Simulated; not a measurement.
# The cost of calculations on PHSO

PHSO (SMILES OP=S) has 4 atoms, and is taken here as neutral and with spin multiplicity 3, which need not be its ground state. A run at the PBE0/def2-TZVPD level (138 basis functions) finished in 23 s, on 1 thread of an AMD EPYC (Zen 3). Every run below took under a minute.

Neighbour distances: P–S 1.92 Å, P–O 1.63 Å, O–H 0.97 Å. Single point, run with an electronic-structure code. Settings: def2-TZVPD (138 functions); unrestricted. PBE0 took 23 s on 1 thread of an AMD EPYC (Zen 3). Result: energy −815.03472 hartree.

Another geometry was used too. Neighbour distances: P–S 1.94 Å, P–O 1.61 Å, O–H 0.96 Å. Single point, run with an electronic-structure code. Settings: def2-SVP (55 functions); unrestricted; no search from other starts. r²SCAN-D4 took 4.2 s on 1 thread of an AMD EPYC (Zen 3). Result: energy −814.93154 hartree.

The PBE0/def2-TZVPD run was launched with `dft run input.yaml --threads 1 --pin off --max-ram 2610MiB --events-out events.jsonl --progress --plain --runs-dir runs`.

Times are wall-clock times, each measured once on a shared host, where other jobs can slow it. The times of the program are those of a development build of December 2026. Unless noted, its times include a search for a lower state from other starts. Results belong to these settings; their convergence is not shown here.
